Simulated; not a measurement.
# What LDA and B3LYP cost for B2SiH6S

B2SiH6S (SMILES B[SiH2]BS) has 10 atoms, and is taken here as neutral and with spin multiplicity 1. A geometry optimisation at the B3LYP-D4/6-31G* level (80 basis functions) finished in 48 s, on 1 thread of an Arm Neoverse V2. Every run below took under five minutes.

Neighbour distances at the start include: B–S 1.76 Å, B–Si 1.95 to 1.98 Å, S–H 1.33 Å, Si–H 1.48 to 1.49 Å. Geometry optimisations, computed with an electronic-structure code. Settings: 6-31G* (80 functions).
- LDA: 1.9 min on 1 thread of an Arm Neoverse N1; energy −737.78380 hartree, dipole 1.78 D
- B3LYP-D4: 48 s on 1 thread of an Arm Neoverse V2; energy −740.98538 hartree, dipole 0.71 D

No ratio is drawn from the two times, since the runs differ in hardware.

The B3LYP-D4 run was launched with `dft run input.yaml --threads 1 --pin off --max-ram 2048MiB --backend cpu --events-out ev --progress --plain --runs-dir out`.

Each time is the wall time of a single run on a shared host, where other jobs can slow it. The times of the program are those of a development build of December 2026. Unless noted, its times include a search for a lower state from other starts. Results belong to these settings; their convergence is not shown here.
